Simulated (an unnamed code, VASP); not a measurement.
# Al at 2 levels of theory: results, times and hardware

The system is a wire of composition Al. A relaxation of the atoms and part of the cell at the r²SCAN level (1 atom, 1×1×25 k mesh) needed 43 s in the unnamed code, on 2 threads of an Arm Neoverse V1.

Starting cell: 1 atom, edges of 9.000, 9.300 and 2.540 Å, angles of 90°. Relaxation of the atoms and part of the cell, computed with the unnamed code. Further output: populations and fields on a grid. Settings: plane waves to 500 eV with PAW; a 1×1×25 k mesh; spin-polarised. r²SCAN took 43 s on 2 threads of an Arm Neoverse V1. Result: no gap, net moment 1.00 μB.

Another structure of this composition: 1 atom, edges of 9.000, 9.300 and 2.572 Å, angles of 90°. Single point with populations, run with VASP 6.6.1. Settings: plane waves to 520 eV with PAW (Al); a 1×1×25 k mesh; spin-polarised; PBE, with 1 MPI rank on an Intel Xeon Platinum 8259CL (Cascade Lake). Result: no gap, net moment 0.60 μB.

The r²SCAN run was launched with `dft run input.yaml --threads 2 --pin off --max-ram 5120MiB --backend cpu --events-out ev --progress --plain --runs-dir out`.

Each time is the wall time of a single run on a shared host, where other jobs can slow it. The times of the unnamed code are those of a development build of December 2026. With spin, its times can include a search for a lower state. The 1×1×25 mesh is coarse, and a denser one would cost more. Some runs may not have reached the lowest state. Results belong to these settings; their convergence is not shown here.
